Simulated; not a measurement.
# What PBE and B3LYP cost for SiH4OCl

SiH4OCl has 7 atoms, and is taken here as neutral and with spin multiplicity 2. A geometry optimisation at the B3LYP/def2-mTZVP level (80 basis functions) took 17 s, on 2 threads of an Intel Xeon Platinum 8259CL (Cascade Lake). Every run below took under a minute.

Neighbour distances at the start: Si–O 1.66 Å, Cl–H 1.35 Å, Si–H 1.48 to 1.49 Å, O–H 0.97 Å. No bond of normal length joins SiH3O and HCl, which come within 2.66 Å. Geometry optimisation, run with an electronic-structure code. Settings: def2-mTZVP (80 functions); unrestricted. B3LYP took 17 s on 2 threads of an Intel Xeon Platinum 8259CL (Cascade Lake). Result: energy −827.38206 hartree, dipole 2.67 D.

Neighbour distances at the start: Si–O 1.68 Å, Cl–H 1.35 Å, Si–H 1.50 to 1.51 Å, O–H 0.98 Å. No bond of normal length joins SiH3O and HCl, which come within 2.65 Å. Geometry optimisation, computed with an electronic-structure code. Settings: 6-31G* (61 functions); unrestricted. PBE-D4 took 13 s on 1 thread of an AMD EPYC 9R45 (Zen 5). Result: energy −826.83306 hartree, dipole 3.57 D.

The B3LYP/def2-mTZVP run was launched with `dft run input.yaml --threads 2 --pin off --max-ram 3072MiB --backend cpu --events-out ev --progress --plain --runs-dir out`.

Times are wall-clock times, each measured once on a host shared with other jobs, which makes it rough. The program was a development build of December 2026, and later builds may differ in speed. Unless noted, its times include a search for a lower state from other starts. The results hold for the settings shown, and need not be converged.
